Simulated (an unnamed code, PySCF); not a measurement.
# PbCl2 at 14 levels of theory: results, times and hardware

PbCl2 has 3 atoms, and is taken here as neutral and with spin multiplicity 1. A run at the CCSD(T)/def2-TZVPP level (134 basis functions) finished in 4.2 s in the unnamed code, on 4 threads of an Arm Neoverse V2, building on an earlier run.

Neighbour distances: Pb–Cl 2.46 Å. Single points, run with the unnamed code. Settings: core potential. Hardware for each run: 4 threads of an Arm Neoverse V2.

| Method | Basis | Energy (hartree) | Correlation energy (hartree) | HOMO–LUMO gap (eV) | Wall time | Notes |
| --- | --- | --- | --- | --- | --- | --- |
| PBE-D4 | def2-TZVP (124 functions) | −1113.08255 | – | 3.27 | 0.70 s | no search from other starts; started from an earlier run |
| revPBE-D4 | def2-TZVP (124 functions) | −1113.34070 | – | 3.31 | 0.70 s | no search from other starts; started from an earlier run |
| B97M-V | def2-TZVP (124 functions) | −1113.18267 | – | 3.57 | 3.0 s | no search from other starts; started from an earlier run |
| r²SCAN-D4 | def2-TZVP (124 functions) | −1113.45175 | – | 3.70 | 1.8 s | no search from other starts; started from an earlier run |
| BHLYP-D4 | def2-TZVP (124 functions) | −1113.30378 | – | 6.71 | 1.1 s | no search from other starts; started from an earlier run |
| PBE0-D4 | def2-TZVP (124 functions) | −1113.11940 | – | 5.07 | 1.1 s | started from an earlier run |
| r²SCAN0-D4 | def2-TZVP (124 functions) | −1113.38255 | – | 5.35 | 2.0 s | no search from other starts; started from an earlier run |
| B2PLYP | def2-mTZVPP (90 functions) | −1112.82161 | – | – | 2.4 s | 14 frozen orbitals; also forces |
| MP2 | def2-TZVP (124 functions) | −1111.73726 | −0.75997 | – | 0.85 s | 14 frozen orbitals; no search from other starts; started from an earlier run |
| RPA@PBE | def2-TZVP (124 functions) | −1112.02452 | −1.09419 | – | 1.4 s | 14 frozen orbitals; no search from other starts; started from an earlier run |
| CCSD(T) | def2-TZVPP (134 functions) | −1111.77084 | −0.79347 | – | 4.2 s | 14 frozen orbitals; no search from other starts; started from an earlier run |

No ratio to PBE-D4/def2-TZVP is drawn for the higher levels, because of different settings or a start from an earlier run.

Another geometry was used too. Neighbour distances: Pb–Cl 2.48 Å. Single points with forces, run with PySCF 2.14.0. Settings: Pb def2-SVP with ECP60, Cl def2-SVP (62 functions); density fitting; started from an earlier run. Each run used 2 threads of an Arm Neoverse V1.

| Method | Energy (hartree) | HOMO–LUMO gap (eV) | Dipole (D) |
| --- | --- | --- | --- |
| BLYP | −1113.06128 | 3.02 | 3.88 |
| TPSS | −1113.08233 | 3.31 | 4.28 |
| B3LYP | −1113.18740 | 4.44 | 4.29 |

No ratio to BLYP is drawn for TPSS or B3LYP, because of a start from an earlier run.

The CCSD(T)/def2-TZVPP run was launched with `dft run in.yaml --threads 4 --pin off --events-out ev --progress --plain --max-ram 3916MiB`.

Times are wall-clock times, each measured once on a shared host, where other jobs can slow it. The unnamed code was a development build of December 2026, and later builds may differ in speed. Unless noted, its times include a search for a lower state from other starts. The results hold for the settings shown, and need not be converged.
